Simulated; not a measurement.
# Al5Sn3 at 2 levels of theory: results, times and hardware

The system is a crystal of composition Al5Sn3. A relaxation of cell and atoms at the r²SCAN level (8 atoms, 8×8×4 k mesh) took 2.4 min, on 2 threads of an Intel Xeon at 2.5 GHz (Skylake/Cascade Lake).

Starting cell: 8 atoms, space group P4/mmm, edges of 4.265, 4.265 and 9.003 Å, angles of 90°, 20.47 Å³ per atom. Relaxation of cell and atoms, run with an electronic-structure code. Further output: fields on a grid. Settings: plane waves to 500 eV with PAW; an 8×8×4 k mesh; no spin polarisation. r²SCAN took 2.4 min on 2 threads of an Intel Xeon at 2.5 GHz (Skylake/Cascade Lake). Result: relaxed volume 20.58 Å³/atom, no gap.

Starting cell: 8 atoms, space group P4/mmm, edges of 3.730, 3.730 and 7.970 Å, angles of 90°, 13.86 Å³ per atom. Relaxation of cell and atoms, computed with an electronic-structure code. Settings: plane waves to 420 eV with PAW; a 6×6×4 k mesh; no spin polarisation. PBEsol took 36 s on 2 threads of an Arm Neoverse V2. Result: relaxed volume 20.54 Å³/atom, no gap.

The r²SCAN run was launched with `dft run input.yaml --threads 2 --pin off --max-ram 5120MiB --backend cpu --events-out ev --progress --plain --runs-dir out`.

Each time is the wall time of a single run on a host shared with other jobs, which makes it rough. The times of the program are those of a development build of December 2026. Results belong to these settings; their convergence is not shown here.
